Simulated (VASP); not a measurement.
# Timings for MnN: PBE, r²SCAN and more

The system is a crystal of composition MnN. A run at the r²SCAN+U level (2 atoms, 7×7×7 k mesh) took 20 s in VASP, with 1 MPI rank on an Intel Xeon 6975P-C (Granite Rapids).

Cell: 2 atoms, space group Pm-3m, edges of 2.642 Å, angles of 90°, 9.23 Å³ per atom. Single points with populations, computed with VASP 6.6.1. Settings: spin-polarised.
- LDA (plane waves to 600 eV with PAW (Mn_pv, N); 7×7×7 mesh): 12 s with 1 MPI rank on an Intel Xeon Platinum 8375C (Ice Lake); no gap, pressure −39.9 GPa, net moment 2.28 μB
- PBE (plane waves to 600 eV with PAW (Mn_pv, N); 10×10×10 mesh; also fields on a grid): 19 s with 1 MPI rank on an Intel Xeon 6975P-C (Granite Rapids); no gap, pressure −24.2 GPa, net moment 2.18 μB
- r²SCAN+U (plane waves to 520 eV with PAW (Mn_pv, N); 7×7×7 mesh; U = 6 eV on Mn): 20 s with 1 MPI rank on an Intel Xeon 6975P-C (Granite Rapids); no gap, pressure 27.1 GPa, net moment 4.00 μB

No ratio to PBE is drawn for r²SCAN+U, since the runs differ in settings.

The r²SCAN+U run was launched with `mpirun -np 1 vasp_std > vasp.out`.

Times are wall-clock times, each measured once on a host shared with other jobs, which makes it rough. The results hold for the settings shown, and need not be converged.
